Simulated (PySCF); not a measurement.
BH2Cl at 2 levels of theory: results, times and hardware

The system is BH2Cl in a periodic box. A run at the G₀W₀@PBE0 level (4 atoms, 1×1×1 k mesh) needed 8.0 s in PySCF, on 2 threads of an Intel Xeon at 2.7 GHz, building on an earlier run.

Cell: 4 atoms, edges of 12.000, 11.000 and 11.000 Å, angles of 90°. Single points, run with PySCF 2.14.0. Settings: Gaussian basis 6-31g* (all-electron); a 1×1×1 k mesh; no spin polarisation; integrals read from an earlier run. Hardware for each run: 2 threads of an Intel Xeon at 2.7 GHz.

Method     Gap (eV)  Correlation energy (eV/atom)  Wall time  Notes
RPA@PBE    –         −2.411                        9.8 s      6 frozen bands; time includes a second solve with a finite-size correction
G₀W₀@PBE0  11.70     –                             8.0 s      6 frozen bands

No ratio is drawn from the two times, because of a start from an earlier run. The 11.70 eV of G₀W₀@PBE0 is a quasiparticle gap; its starting point has 6.99 eV.

The G₀W₀@PBE0 run was launched with:
    OMP_NUM_THREADS=2 python -u run.py > log

Times are wall-clock times, each measured once on a host shared with other jobs, which makes it rough. Gaps lie between the cell's highest filled and lowest empty level on the k mesh. Results belong to these settings; their convergence is not shown here.
